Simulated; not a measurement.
# CH3NTe at 10 levels of theory: results, times and hardware

CH3NTe (SMILES C#N.[TeH2]) has 6 atoms, and is taken here as neutral and with spin multiplicity 1. A run at the CCSD(T)/def2-TZVPPD level (184 basis functions) took 24 s, on 2 threads of an Intel Xeon 6975P-C (Granite Rapids).

Neighbour distances: C–N 1.15 Å, Te–H 1.66 Å, C–H 1.07 Å. No bond of normal length joins CHN and H2Te, which come within 2.58 Å. Single points, computed with an electronic-structure code. Settings: core potential. Each one ran with 2 threads of an Intel Xeon 6975P-C (Granite Rapids).

| Method | Basis | Energy (hartree) | Correlation energy (hartree) | Wall time | Notes |
| --- | --- | --- | --- | --- | --- |
| BLYP-D4 | def2-TZVPPD (184 functions) | −362.60605 | – | 1.8 s |  |
| PBE-D4 | def2-TZVPPD (184 functions) | −362.55079 | – | 1.2 s |  |
| B97M-V | def2-TZVPPD (184 functions) | −362.65521 | – | 5.5 s |  |
| r²SCAN-D4 | def2-TZVPPD (184 functions) | −362.72051 | – | 1.9 s |  |
| B3LYP-D4 | def2-TZVPPD (184 functions) | −362.77595 | – | 2.1 s |  |
| HSE06-D4 | def2-TZVPPD (184 functions) | −362.56177 | – | 2.1 s |  |
| ωB97M-V | def2-TZVPPD (184 functions) | −362.60795 | – | 4.3 s |  |
| B2PLYP | def2-TZVPPD (184 functions) | −362.42748 | – | 4.2 s | 6 frozen orbitals |
| MP2 | def2-QZVPPD (316 functions) | −362.07816 | −1.00605 | 8.5 s | 6 frozen orbitals |
| CCSD(T) | def2-TZVPPD (184 functions) | −361.91390 | −0.84728 | 24 s | 6 frozen orbitals |

With matching settings and hardware, ωB97M-V/def2-TZVPPD took about 3.5 times as long as PBE-D4/def2-TZVPPD, B2PLYP/def2-TZVPPD about 3.5 times and CCSD(T)/def2-TZVPPD about 20 times. No ratio to PBE-D4/def2-TZVPPD is drawn for MP2/def2-QZVPPD, since the runs differ in settings.

The CCSD(T)/def2-TZVPPD run was launched with `dft run in.yaml --threads 2 --pin off --events-out ev --progress --plain --max-ram 5222MiB`.

Each time is the wall time of a single run on a shared host, where other jobs can slow it. The times of the program are those of a development build of December 2026. Unless noted, its times include a search for a lower state from other starts. Results belong to these settings; their convergence is not shown here.
